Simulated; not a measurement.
What PBE and HSE06 cost for Si11O24

The system is a supercell of composition Si11O24 with a charge of −1 per cell. A run at the HSE06 level (35 atoms, 1×1×1 shifted k mesh) needed 33 s, on one NVIDIA H100 GPU and 2 threads of an AMD EPYC 7R13 (Zen 3), building on an earlier run.

Cell: 35 atoms, edges of 7.454, 7.454 and 10.042 Å, angles of 70.3°, 70.3° and 71.4°, 13.75 Å³ per atom. Single points with forces, run with an electronic-structure code. Settings: a 1×1×1 shifted k mesh; spin-polarised; total moment held. Hardware for each run: one NVIDIA H100 GPU and 2 threads of an AMD EPYC 7R13 (Zen 3).

Method  Basis                         Gap (eV)  Largest force (eV/Å)  Net moment (μB)  Wall time  Notes
PBE     PAW (an earlier set), 550 eV  0.80      0.017                 1.00             6.2 s
r²SCAN  PAW (an earlier set), 500 eV  1.12      0.410                 1.00             11 s
HSE06   PAW (an earlier set), 420 eV  1.96      0.948                 1.00             33 s       started from an earlier run; also populations, field gradients and analysis of states

No ratio to PBE is drawn for r²SCAN or HSE06, since the runs differ in settings.

Each time is the wall time of a single run on a host shared with other jobs, which makes it rough. Other jobs may have used the GPU too. The times of the program are those of a development build of December 2026. With spin, its times can include a search for a lower state. Gaps lie between the cell's highest filled and lowest empty level on the k mesh. The 1×1×1 mesh is coarse, and a denser one would cost more. Results belong to these settings; their convergence is not shown here.
